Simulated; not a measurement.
# What HF and B3LYP cost for Ge2F6

Ge2F6 has 8 atoms, and is taken here as neutral and with spin multiplicity 1. A run at the B3LYP/def2-SVPD level (214 basis functions) took 69 s, on 1 thread of an Intel Xeon at 2.7 GHz.

Neighbour distances: Ge–Ge 2.49 Å, Ge–F 1.73 Å. Single points with forces, run with an electronic-structure code. Each run used 1 thread of an Intel Xeon at 2.7 GHz.

| Method | Basis | Energy (hartree) | HOMO–LUMO gap (eV) | Dipole (D) | Wall time |
| --- | --- | --- | --- | --- | --- |
| HF | def2-SVP (148 functions) | −4746.57047 | 16.20 | 0.05 | 21 s |
| B3LYP | def2-SVPD (214 functions) | −4752.43459 | 7.50 | 0.04 | 69 s |
| PBE0 | def2-SVP (148 functions) | −4751.20357 | 8.11 | 0.04 | 29 s |

No ratio to HF/def2-SVP is drawn for B3LYP/def2-SVPD or PBE0/def2-SVP, since the runs differ in settings.

The B3LYP/def2-SVPD run was launched with `dft run molecule.yaml --threads 1 --pin off --max-ram 3480MiB --events-out events.jsonl --progress --plain --runs-dir runs`.

Each time is the wall time of a single run on a host shared with other jobs, which makes it rough. The times of the program are those of a development build of December 2026. Unless noted, its times include a search for a lower state from other starts. The results hold for the settings shown, and need not be converged.
